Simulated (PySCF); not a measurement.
Timings for C4H6FPS: CAM-B3LYP and PBE0

C4H6FPS (SMILES FC1=CCC[PH]1=S) has 13 atoms, and is taken here as neutral and with spin multiplicity 1. An NMR calculation at the PBE0/pcSseg-1 level (163 basis functions) needed 19 s in PySCF, on 1 thread of an Arm Neoverse V1. Every run below took under a minute.

Neighbour distances include: P–S 1.94 Å, C–P 1.90 to 2.02 Å, C–F 1.41 Å, C–C 1.39 to 1.50 Å. TDDFT calculation with polarisability, computed with PySCF 2.14.0 (with in-house routines). Settings: def2-SVPD (202 functions); density fitting. CAM-B3LYP (5 singlets and 2 triplets) took 31 s on 1 thread of an Arm Neoverse V1. Result: lowest singlet excitation 4.79 eV, HOMO–LUMO gap 7.84 eV.

The geometry is the same as above. NMR calculation with field gradients, computed with PySCF 2.14.0 (with in-house routines). Settings: pcSseg-1 (163 functions); density fitting. PBE0 took 19 s on 1 thread of an Arm Neoverse V1. Result: mean C shielding 78.1 ppm, mean H shielding 25.40 ppm, HOMO–LUMO gap 5.57 eV.

Times are wall-clock times, each measured once on a host shared with other jobs, which makes it rough. Results belong to these settings; their convergence is not shown here.
